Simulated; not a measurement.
# How long does MP2 take for Au3H6?

Au3H6 has 9 atoms, and is taken here as neutral and with spin multiplicity 2. A run at the MP2/def2-TZVP level (156 basis functions) finished in 3.2 s, on 4 threads of an Arm Neoverse V2, building on an earlier run.

Neighbour distances: Au–Au 2.70 to 3.08 Å, Au–H 1.55 to 1.80 Å. Single points, computed with an electronic-structure code. Settings: def2-TZVP (156 functions); unrestricted; no search from other starts; core potential; started from an earlier run. Hardware for each run: 4 threads of an Arm Neoverse V2.

| Method | Energy (hartree) | Correlation energy (hartree) | Dipole (D) | Wall time | Notes |
| --- | --- | --- | --- | --- | --- |
| PBE-D4 | −410.89759 | – | 0.54 | 3.4 s | also forces |
| r²SCAN-D4 | −410.95954 | – | – | 7.0 s |  |
| HF | −407.72282 | – | – | 1.9 s |  |
| PBE0-D4 | −410.74622 | – | – | 6.0 s |  |
| B2PLYP | −410.14845 | – | – | 6.5 s | no frozen orbitals |
| MP2 | −409.17692 | −1.45410 | – | 3.2 s | no frozen orbitals |

No ratio to PBE-D4 is drawn for the higher levels, since the runs differ in settings.

The MP2 run was launched with `dft run in.yaml --threads 4 --pin off --events-out ev --progress --plain --max-ram 3916MiB`.

Times are wall-clock times, each measured once on a shared host, where other jobs can slow it. The times of the program are those of a development build of December 2026. Results belong to these settings; their convergence is not shown here.
